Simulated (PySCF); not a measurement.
# CF4Rb: results and run times by method

CF4Rb has 6 atoms, and is taken here with a charge of +1 and with spin multiplicity 1. A run at the B3LYP-D3(BJ)/def2-TZVP level (188 basis functions) finished in 5.9 s in PySCF, on 1 thread of an Arm Neoverse V1. Every run below took under ten seconds.

Neighbour distances: Rb–F 3.00 to 3.30 Å, C–F 1.30 to 1.35 Å. Single points, run with PySCF 2.14.0 (with in-house routines). Settings: def2-TZVP (188 functions); density fitting; core potential. Hardware for each run: 1 thread of an Arm Neoverse V1.
- LDA: 9.3 s; energy −458.68813 hartree, HOMO–LUMO gap 8.70 eV
- B3LYP-D3(BJ): 5.9 s; energy −461.63601 hartree, HOMO–LUMO gap 10.64 eV
- PBE0-D3(BJ): 5.9 s; energy −461.20788 hartree, HOMO–LUMO gap 11.34 eV
- ωB97X-D3(BJ): 6.9 s; energy −461.68844 hartree, HOMO–LUMO gap 15.29 eV

With matching settings and hardware, PBE0-D3(BJ) took about 0.63 times as long as LDA. A ratio under one can come from fewer iterations or a quieter host.

Times are wall-clock times, each measured once on a shared host, where other jobs can slow it. The results hold for the settings shown, and need not be converged.
